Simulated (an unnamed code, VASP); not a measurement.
# Timings for Si16O33: PBE, HSE06 and more

The system is a supercell of composition Si16O33 with a charge of −1 per cell. A run at the HSE06 level (49 atoms, 1×1×1 k mesh) needed 53 s in the unnamed code, on 8 threads of an Intel Xeon Platinum 8259CL (Cascade Lake), building on an earlier run.

Cell: 49 atoms, edges of 10.098 Å, angles of 119.6°, 119.6° and 90.7°, 14.95 Å³ per atom. Single points with forces, computed with the unnamed code. Settings: a 1×1×1 k mesh; spin-polarised; total moment held. Hardware for each run: 8 threads of an Intel Xeon Platinum 8259CL (Cascade Lake).

| Method | Basis | Gap (eV) | Largest force (eV/Å) | Net moment (μB) | Wall time | Notes |
| --- | --- | --- | --- | --- | --- | --- |
| PBE | PAW (an earlier set), 420 eV | 1.56 | 0.038 | 1.00 | 2.5 s | started from an earlier run |
| r²SCAN | PAW (an earlier set), 500 eV | 2.30 | 0.538 | 1.00 | 12 s |  |
| HSE06 | PAW (an earlier set), 420 eV | 3.81 | 0.821 | 1.00 | 53 s | started from an earlier run; also populations, field gradients and analysis of states |

No ratio to PBE is drawn for r²SCAN or HSE06, since the runs differ in settings. The gap is 2.25 eV wider with HSE06 than with PBE.

The cell is the same as above. Single points with forces, stress and populations, computed with VASP 6.6.1. Settings: a 1×1×1 k mesh; spin-polarised; total moment held.

| Method | Basis | Largest force (eV/Å) | Net moment (μB) | Notes |
| --- | --- | --- | --- | --- |
| PBE | PAW (O, Si), 520 eV | 0.068 | 1.00 |  |
| r²SCAN | PAW (O, Si), 580 eV | 0.481 | 1.00 |  |
| HSE06 | PAW (O, Si), 520 eV | 0.778 | 1.00 | PRECFOCK = Fast; also field gradients |

The HSE06 (unnamed code) run was launched with `dft run input.yaml --threads 8 --pin off --max-ram 18841MiB --backend cpu --events-out ev --progress --plain --runs-dir out`.

Times are wall-clock times, each measured once on a host shared with other jobs, which makes it rough. The times of the unnamed code are those of a development build of December 2026. With spin, its times can include a search for a lower state. Gaps lie between the cell's highest filled and lowest empty level on the k mesh. The 1×1×1 mesh is coarse, and a denser one would cost more. The results hold for the settings shown, and need not be converged.
